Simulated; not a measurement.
# Si23O47I at 2 levels of theory: results, times and hardware

The system is a supercell of composition Si23O47I with a charge of −1 per cell. A run at the HSE06 level (71 atoms, 1×1×1 shifted k mesh) took 25 s, on one NVIDIA GB300 GPU and 8 threads of an Arm Neoverse V2.

Cell: 71 atoms, edges of 9.902, 9.902 and 10.886 Å, angles of 90°, 90° and 120°, 13.02 Å³ per atom. Single point with forces, populations and analysis of states, computed with an electronic-structure code. Settings: plane waves to 420 eV with PAW; a 1×1×1 shifted k mesh; no spin polarisation; symmetry off. HSE06 took 25 s on one NVIDIA GB300 GPU and 8 threads of an Arm Neoverse V2. Result: gap 2.67 eV, largest force 0.791 eV/Å.

The forces show that the atoms are well away from equilibrium.

Starting cell: 71 atoms, edges of 9.902, 9.902 and 10.886 Å, angles of 90°, 90° and 120°, 13.02 Å³ per atom. Its atoms' positions may differ from those above. Relaxation of the atoms, computed with an electronic-structure code. Further output: populations. Settings: plane waves to 420 eV with PAW; a 1×1×1 shifted k mesh; no spin polarisation; symmetry off. PBEsol took 22 s on one NVIDIA GB300 GPU and 8 threads of an Arm Neoverse V2. Result: gap 1.45 eV.

The HSE06 run was launched with `dft run in.yaml --threads 8 --pin off --max-ram 118750MiB --runs-dir r --events-out ev --progress --plain --backend cuda --devices 0,`.

Times are wall-clock times, each measured once on a host shared with other jobs, which makes it rough. Other jobs may have used the GPU too. The times of the program are those of a development build of December 2026. Gaps lie between the cell's highest filled and lowest empty level on the k mesh. The 1×1×1 mesh is coarse, and a denser one would cost more. The results hold for the settings shown, and need not be converged.
